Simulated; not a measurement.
# Timings for NbNHCl3: PBE, PBE0 and more

NbNHCl3 has 6 atoms, and is taken here with a charge of +1 and with spin multiplicity 2. A run at the PBE0-D4/def2-TZVP level (188 basis functions) needed 17 s, on 4 threads of an Arm Neoverse V1, building on an earlier run. Every run below took under five minutes.

Neighbour distances: Nb–Cl 2.29 Å, Nb–N 1.72 Å, N–H 1.02 Å. Single points, computed with an electronic-structure code. Settings: unrestricted. Each run used 4 threads of an Arm Neoverse V1.
- PBE-D4 (def2-TZVP, 188 functions; no search from other starts; core potential; started from an earlier run): 6.0 s; energy −1492.27988 hartree
- r²SCAN-D4 (def2-TZVP, 188 functions; no search from other starts; core potential; started from an earlier run): 29 s; energy −1492.78062 hartree
- HF (ANO-RCC-VTZP, 214 functions): 1.7 min; energy −5254.97052 hartree
- PBE0-D4 (def2-TZVP, 188 functions; no search from other starts; core potential; started from an earlier run): 17 s; energy −1492.32479 hartree

No ratio to PBE-D4/def2-TZVP is drawn for r²SCAN-D4/def2-TZVP or PBE0-D4/def2-TZVP, because of a start from an earlier run.

The PBE0-D4/def2-TZVP run was launched with `dft run in.yaml --threads 4 --pin off --events-out ev --progress --plain --max-ram 3916MiB`.

Each time is the wall time of a single run on a shared host, where other jobs can slow it. The program was a development build of December 2026, and later builds may differ in speed. Unless noted, its times include a search for a lower state from other starts. Results belong to these settings; their convergence is not shown here.
